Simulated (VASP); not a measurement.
# Au4CH at 2 levels of theory: results, times and hardware

The system is a slab of composition Au4CH. A run at the r²SCAN level (6 atoms, 10×10×1 k mesh) finished in 22 min in VASP, with 1 MPI rank on an AMD EPYC (Zen 5).

Cell: 6 atoms, edges of 2.916, 2.916 and 26.286 Å, angles of 90°. Single point with forces and stress, computed with VASP 6.6.1. Settings: plane waves to 520 eV with PAW (Au, C, H); a 10×10×1 k mesh; no spin polarisation. r²SCAN took 22 min with 1 MPI rank on an AMD EPYC (Zen 5). Result: no gap, largest force 0.072 eV/Å.

The time of r²SCAN includes a first step with PBE, which took 4.3 min.

Another structure of this composition: 6 atoms, edges of 2.865, 2.865 and 27.286 Å, angles of 90°, 90° and 120°. Single point with forces and stress, run with VASP 6.6.1. Settings: plane waves to 520 eV with PAW (Au, C, H); a 12×12×1 k mesh; no spin polarisation. PBEsol took 17 min with 1 MPI rank on an Intel Xeon. Result: no gap, largest force 0.101 eV/Å.

Each step of the r²SCAN run was launched with `mpirun -np 1 vasp_std > vasp.out`.

Each time is the wall time of a single run on a shared host, where other jobs can slow it. The results hold for the settings shown, and need not be converged.
